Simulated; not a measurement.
# CH5GaSi2 at 2 levels of theory: results, times and hardware

CH5GaSi2 has 9 atoms, and is taken here as neutral and with spin multiplicity 1. A run at the r²SCAN-D4/def2-SVP level (107 basis functions) needed 1.4 s, on 2 threads of an Intel Xeon Platinum 8488C (Sapphire Rapids). Every run below took under ten seconds.

Neighbour distances: Ga–Si 2.62 to 2.76 Å, Si–C 1.78 to 1.88 Å, Si–H 1.50 Å, C–H 1.08 Å. No bond of normal length joins CH2GaSi2, H, H and H, which come within 0.83 Å. Single points, computed with an electronic-structure code. Each one ran with 2 threads of an Intel Xeon Platinum 8488C (Sapphire Rapids).

| Method | Basis | Energy (hartree) | HOMO–LUMO gap (eV) | Wall time | Notes |
| --- | --- | --- | --- | --- | --- |
| r²SCAN-D4 | def2-SVP (107 functions) | −2544.22063 | 1.60 | 1.4 s | no search from other starts |
| HF | STO-3G (46 functions) | −2512.02097 | – | 0.78 s |  |

No cost ratio is given, since the runs differ in settings.

The r²SCAN-D4/def2-SVP run was launched with `dft run input.yaml --threads 2 --pin off --max-ram 4350MiB --events-out events.jsonl --progress --plain --runs-dir runs`.

Each time is the wall time of a single run on a host shared with other jobs, which makes it rough. The times of the program are those of a development build of December 2026. Unless noted, its times include a search for a lower state from other starts. The results hold for the settings shown, and need not be converged.
